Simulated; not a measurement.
# The cost of calculations on GeHSF

GeHSF (SMILES F[S]#[GeH]) has 4 atoms, and is taken here as neutral and with spin multiplicity 1. A run at the r²SCAN-D4/def2-SVP level (69 basis functions) finished in 2.6 s, on 1 thread of an Intel Xeon at 2.5 GHz (Skylake/Cascade Lake). Every run below took under ten seconds.

Neighbour distances: Ge–S 2.22 Å, S–F 1.67 Å, Ge–H 1.61 Å. Single points, computed with an electronic-structure code. Each run used 1 thread of an Intel Xeon at 2.5 GHz (Skylake/Cascade Lake).

| Method | Basis | Energy (hartree) | Wall time | Notes |
| --- | --- | --- | --- | --- |
| r²SCAN-D4 | def2-SVP (69 functions) | −2575.06048 | 2.6 s | no search from other starts |
| HF | STO-3G (33 functions) | −2543.47948 | 1.1 s |  |

No cost ratio is given, since the runs differ in settings.

The r²SCAN-D4/def2-SVP run was launched with `dft run input.yaml --threads 1 --pin off --max-ram 2610MiB --events-out events.jsonl --progress --plain --runs-dir runs`.

Each time is the wall time of a single run on a shared host, where other jobs can slow it. The times of the program are those of a development build of December 2026. Unless noted, its times include a search for a lower state from other starts. The results hold for the settings shown, and need not be converged.
